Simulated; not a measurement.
# Timings for Mo2P2: PBE, PBE0 and more

Mo2P2 has 4 atoms, and is taken here with a charge of +1 and with spin multiplicity 2. A run at the PBE0-D4/def2-TZVP level (154 basis functions) took 15 s, on 4 threads of an Arm Neoverse V2, building on an earlier run.

Neighbour distances: Mo–Mo 2.11 Å, Mo–P 2.18 to 2.62 Å. Single points, computed with an electronic-structure code. Settings: def2-TZVP (154 functions); unrestricted; no search from other starts; core potential; started from an earlier run. Each run used 4 threads of an Arm Neoverse V2.
- PBE-D4: 5.0 s; energy −818.63013 hartree
- r²SCAN-D4: 27 s; energy −818.86573 hartree
- PBE0-D4: 15 s; energy −818.55106 hartree

No ratio to PBE-D4 is drawn for r²SCAN-D4 or PBE0-D4, because of a start from an earlier run. ⟨S²⟩ of the unrestricted determinant reaches 1.50, against 0.75 for a pure spin state.

The PBE0-D4 run was launched with `dft run in.yaml --threads 4 --pin off --events-out ev --progress --plain --max-ram 3916MiB`.

Times are wall-clock times, each measured once on a shared host, where other jobs can slow it. The program was a development build of December 2026, and later builds may differ in speed. The results hold for the settings shown, and need not be converged.
